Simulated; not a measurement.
# Timings for ZrAlH3O3Cl4: PBE, CCSD(T) and more

ZrAlH3O3Cl4 has 12 atoms, and is taken here as neutral and with spin multiplicity 1. A run at the CCSD(T)/def2-SVP level (150 basis functions) finished in 46 s, on 8 threads of an Intel Xeon Platinum 8375C (Ice Lake).

Neighbour distances include: Zr–Cl 2.34 to 2.80 Å, Zr–Al 3.15 Å, Zr–O 1.92 Å, Al–Cl 2.52 Å. The geometry comes from a search for a transition state. Single points, run with an electronic-structure code. Settings: core potential. Each run used 8 threads of an Intel Xeon Platinum 8375C (Ice Lake).

| Method | Basis | Energy (hartree) | Dipole (D) | Wall time | Notes |
| --- | --- | --- | --- | --- | --- |
| LDA | def2-TZVPP | −2349.74960 | 2.04 | 4.5 s | also forces |
| PBE-D4 | def2-TZVPP | −2357.35164 | 2.03 | 5.9 s | also forces |
| B97M-V | def2-TZVPP | −2357.85937 | 2.18 | 17 s | also forces |
| r²SCAN-D4 | def2-TZVPP | −2358.23394 | 2.14 | 10 s | also forces |
| B3LYP-D4 | def2-TZVPP | −2358.56788 | 2.27 | 13 s | also forces |
| PBE0-D4 | def2-TZVPP | −2357.48695 | 2.27 | 12 s | also forces |
| ωB97M-V | def2-TZVPP | −2358.20288 | 2.37 | 24 s | also forces |
| B2PLYP | def2-TZVPP | −2357.59473 | – | 16 s |  |
| MP2 | def2-TZVPP | −2355.38920 | – | 9.5 s |  |
| CCSD(T) | def2-SVP (150 functions) | −2353.95573 | – | 46 s |  |

At the same numerical settings on the same kind of machine, r²SCAN-D4/def2-TZVPP took about 1.7 times as long as PBE-D4/def2-TZVPP, and ωB97M-V/def2-TZVPP about 4.1 times. No ratio to PBE-D4/def2-TZVPP is drawn for B2PLYP/def2-TZVPP, MP2/def2-TZVPP or CCSD(T)/def2-SVP, since the runs differ in settings.

The CCSD(T)/def2-SVP run was launched with `dft run input.yaml --threads 8 --pin off --max-ram 18432MiB --backend cpu --events-out ev --progress --plain --runs-dir out`.

Each time is the wall time of a single run on a host shared with other jobs, which makes it rough. The times of the program are those of a development build of December 2026. Unless noted, its times include a search for a lower state from other starts. The results hold for the settings shown, and need not be converged.
